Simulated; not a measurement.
# C2H4FO: results and run times by method

C2H4FO (SMILES C[C+](O)F) has 8 atoms, and is taken here with a charge of +1 and with spin multiplicity 3, which need not be its ground state. A run at the PBE0/def2-TZVPD level (190 basis functions) finished in 21 s, on 1 thread of an Arm Neoverse V2.

Neighbour distances include: C–F 1.27 Å, C–O 1.25 Å, C–C 1.45 Å, O–H 0.98 Å. Single point, run with an electronic-structure code. Settings: def2-TZVPD (190 functions); unrestricted. PBE0 took 21 s on 1 thread of an Arm Neoverse V2. Result: energy −252.97017 hartree.

Another geometry was used too. Neighbour distances include: C–F 1.30 Å, C–O 1.25 Å, C–C 1.44 Å, O–H 0.98 Å. Single point, run with an electronic-structure code. Settings: def2-SVP (76 functions); unrestricted; no search from other starts. r²SCAN-D4 took 4.2 s on 1 thread of an Arm Neoverse V2. Result: energy −252.81940 hartree.

The PBE0/def2-TZVPD run was launched with `dft run input.yaml --threads 1 --pin off --max-ram 2610MiB --events-out events.jsonl --progress --plain --runs-dir runs`.

Each time is the wall time of a single run on a shared host, where other jobs can slow it. The times of the program are those of a development build of December 2026. Unless noted, its times include a search for a lower state from other starts. Results belong to these settings; their convergence is not shown here.
